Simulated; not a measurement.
How long does CCSD(T) take for C5H7BrSi?

C5H7BrSi (SMILES [SiH3]C1=C(Br)C=CC1) has 14 atoms, and is taken here as neutral and with spin multiplicity 1. A run at the CCSD(T)/def2-SVP level (155 basis functions) finished in 31 s, on 2 threads of an AMD EPYC 9R45 (Zen 5). Every run below took under a minute.

Neighbour distances include: C–Br 1.89 Å, Si–C 1.86 Å, C–C 1.35 to 1.51 Å, Si–H 1.49 Å. Single points, computed with an electronic-structure code. Each run used 2 threads of an AMD EPYC 9R45 (Zen 5).

Method   Basis                       Energy (hartree)  Correlation energy (hartree)  Wall time  Notes
MP2      def2-TZVPP (343 functions)  −3056.00598       −1.20347                      11 s       19 frozen orbitals
CCSD(T)  def2-SVP (155 functions)    −3055.26055       −1.08615                      31 s       19 frozen orbitals

No ratio is drawn from the two times, since the runs differ in settings.

Another geometry was used too. Neighbour distances include: C–Br 1.89 Å, Si–C 1.87 Å, C–C 1.34 to 1.50 Å, Si–H 1.46 Å. Single point, run with an electronic-structure code. Settings: def2-SVP (155 functions); no search from other starts. r²SCAN-D4 took 1.9 s on 2 threads of an AMD EPYC 9R45 (Zen 5). Result: energy −3057.66000 hartree, HOMO–LUMO gap 3.90 eV.

The CCSD(T)/def2-SVP run was launched with:
    dft run input.yaml --threads 2 --pin off --max-ram 5220MiB --events-out events.jsonl --progress --plain --runs-dir runs

Times are wall-clock times, each measured once on a host shared with other jobs, which makes it rough. The times of the program are those of a development build of December 2026. Unless noted, its times include a search for a lower state from other starts. The results hold for the settings shown, and need not be converged.
